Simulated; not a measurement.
# What PBEsol and HSE06 cost for InC62

The system is a supercell of composition InC62 with a charge of +1 per cell. A run at the HSE06 level (63 atoms, 1×1×1 shifted k mesh) needed 11 s, on one NVIDIA GB300 GPU and 8 threads of an Arm Neoverse V2. Every run below took under a minute.

Cell: 63 atoms, edges of 7.108 Å, angles of 90°, 5.70 Å³ per atom. Single point with forces, populations and analysis of states, run with an electronic-structure code. Settings: plane waves to 420 eV with PAW; a 1×1×1 shifted k mesh; no spin polarisation; symmetry off. HSE06 took 11 s on one NVIDIA GB300 GPU and 8 threads of an Arm Neoverse V2. Result: largest force 0.060 eV/Å.

At one k point in this cell, the results of HSE06 may be off.

Starting cell: 63 atoms, edges of 7.108 Å, angles of 90°, 5.70 Å³ per atom. Its atoms' positions may differ from those above. Relaxation of the atoms, computed with an electronic-structure code. Further output: populations. Settings: plane waves to 420 eV with PAW; a 1×1×1 shifted k mesh; no spin polarisation; symmetry off. PBEsol took 5.5 s on one NVIDIA GB300 GPU and 8 threads of an Arm Neoverse V2. Result: gap 1.41 eV.

The HSE06 run was launched with `dft run in.yaml --threads 8 --pin off --max-ram 76000MiB --runs-dir r --events-out ev --progress --plain --backend cuda --devices 0,`.

Each time is the wall time of a single run on a host shared with other jobs, which makes it rough. Other jobs may have used the GPU too. The times of the program are those of a development build of December 2026. Gaps lie between the cell's highest filled and lowest empty level on the k mesh. The 1×1×1 mesh is coarse, and a denser one would cost more. Results belong to these settings; their convergence is not shown here.
